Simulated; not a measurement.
# How long does r²SCAN take for C2H2OSi?

C2H2OSi (SMILES [C]#C[SiH2][O-]) has 6 atoms, and is taken here with a charge of −1 and with spin multiplicity 2. A run at the r²SCAN-D4/def2-SVPD level (103 basis functions) needed 1.6 s, on 2 threads of an Intel Xeon 6975P-C (Granite Rapids). Every run below took under ten seconds.

Neighbour distances: Si–O 1.53 Å, Si–C 1.92 Å, C–C 1.20 Å, Si–H 1.50 Å. Single points, computed with an electronic-structure code. Settings: unrestricted. Each one ran with 2 threads of an Intel Xeon 6975P-C (Granite Rapids).

| Method | Basis | Energy (hartree) | Wall time | Notes |
| --- | --- | --- | --- | --- |
| r²SCAN-D4 | def2-SVPD (103 functions) | −441.72579 | 1.6 s | no search from other starts |
| HF | STO-3G (26 functions) | −435.08116 | 0.30 s |  |

No cost ratio is given, since the runs differ in settings.

The r²SCAN-D4/def2-SVPD run was launched with `dft run input.yaml --threads 2 --pin off --max-ram 4350MiB --events-out events.jsonl --progress --plain --runs-dir runs`.

Each time is the wall time of a single run on a shared host, where other jobs can slow it. The times of the program are those of a development build of December 2026. Unless noted, its times include a search for a lower state from other starts. The results hold for the settings shown, and need not be converged.
